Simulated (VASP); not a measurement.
# The cost of calculations on YNiSn

The system is a crystal of composition YNiSn. A run at the r²SCAN level (6 atoms, 4×4×3 k mesh) needed 7.9 min in VASP, with 1 MPI rank on an Intel Xeon. Every run below took under ten minutes.

Cell: 6 atoms, space group P4/nmm, edges of 4.453, 4.453 and 7.447 Å, angles of 90°, 24.61 Å³ per atom. Single points with forces and stress, run with VASP 6.6.1. Settings: a 4×4×3 k mesh; no spin polarisation. Each one ran with 1 MPI rank on an Intel Xeon.
- RPBE (plane waves to 600 eV with PAW (Ni, Sn_d, Y_sv); also fields on a grid): 1.7 min; no gap, pressure −7.5 GPa, largest force 0.959 eV/Å
- r²SCAN (plane waves to 660 eV with PAW (Ni, Sn_d, Y_sv)): 7.9 min; no gap, pressure −10.9 GPa, largest force 1.157 eV/Å

No cost ratio is given, since the runs differ in settings. The forces show that the atoms are well away from equilibrium. The time of r²SCAN includes a first step with PBE, which took 2.4 min.

Each step of the r²SCAN run was launched with `mpirun -np 1 vasp_std > vasp.out`.

Each time is the wall time of a single run on a shared host, where other jobs can slow it. The results hold for the settings shown, and need not be converged.
